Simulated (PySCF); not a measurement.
# The cost of calculations on C6H4NS

C6H4NS (SMILES N#C[CH-]c1cccs1) has 12 atoms, and is taken here with a charge of −1 and with spin multiplicity 1. An NMR calculation at the PBE0/pcSseg-1 level (163 basis functions) needed 18 s in PySCF, on 1 thread of an Arm Neoverse V2. Every run below took under a minute.

Neighbour distances: C–S 1.74 to 1.76 Å, C–N 1.19 Å, C–C 1.36 to 1.43 Å, C–H 1.05 to 1.13 Å. TDDFT calculation with polarisability, computed with PySCF 2.14.0 (with in-house routines). Settings: def2-SVPD (199 functions); density fitting. CAM-B3LYP (5 singlets and 2 triplets) took 27 s on 1 thread of an Arm Neoverse V2. Result: lowest singlet excitation 3.16 eV, HOMO–LUMO gap 5.60 eV.

The geometry is the same as above. NMR calculation with field gradients and a triplet excitation, computed with PySCF 2.14.0 (with in-house routines). Settings: pcSseg-1 (163 functions); density fitting. PBE0 took 18 s on 1 thread of an Arm Neoverse V2. Result: mean C shielding 72.0 ppm, mean H shielding 26.57 ppm, HOMO–LUMO gap 4.11 eV.

Each time is the wall time of a single run on a host shared with other jobs, which makes it rough. The results hold for the settings shown, and need not be converged.
